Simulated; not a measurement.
# C5H11AlO at 3 levels of theory: results, times and hardware

C5H11AlO (SMILES C[CH]1CCC[O][AlH]1) has 18 atoms, and is taken here as neutral and with spin multiplicity 1. A run at the CCSD(T)/def2-SVP level (157 basis functions) took 42 s, on 4 threads of an Arm Neoverse V1. Every run below took under a minute.

Neighbour distances include: Al–O 1.72 Å, Al–C 1.98 Å, C–O 1.41 Å, C–C 1.53 to 1.55 Å. Single points, computed with an electronic-structure code. Each run used 4 threads of an Arm Neoverse V1.

| Method | Basis | Energy (hartree) | Correlation energy (hartree) | Wall time | Notes |
| --- | --- | --- | --- | --- | --- |
| MP2 | def2-TZVPP (382 functions) | −513.85080 | −1.17622 | 12 s | 11 frozen orbitals |
| CCSD(T) | def2-SVP (157 functions) | −513.34749 | −1.06001 | 42 s | 11 frozen orbitals |

No ratio is drawn from the two times, since the runs differ in settings.

Another geometry was used too. Neighbour distances include: Al–O 1.66 Å, Al–C 2.03 Å, C–O 1.40 Å, C–C 1.53 to 1.55 Å. Single point, run with an electronic-structure code. Settings: def2-SVP (157 functions); no search from other starts. r²SCAN-D4 took 2.5 s on 4 threads of an Arm Neoverse V1. Result: energy −514.37579 hartree.

The CCSD(T)/def2-SVP run was launched with `dft run input.yaml --threads 4 --pin off --max-ram 7830MiB --events-out events.jsonl --progress --plain --runs-dir runs`.

Times are wall-clock times, each measured once on a host shared with other jobs, which makes it rough. The times of the program are those of a development build of December 2026. Unless noted, its times include a search for a lower state from other starts. The results hold for the settings shown, and need not be converged.
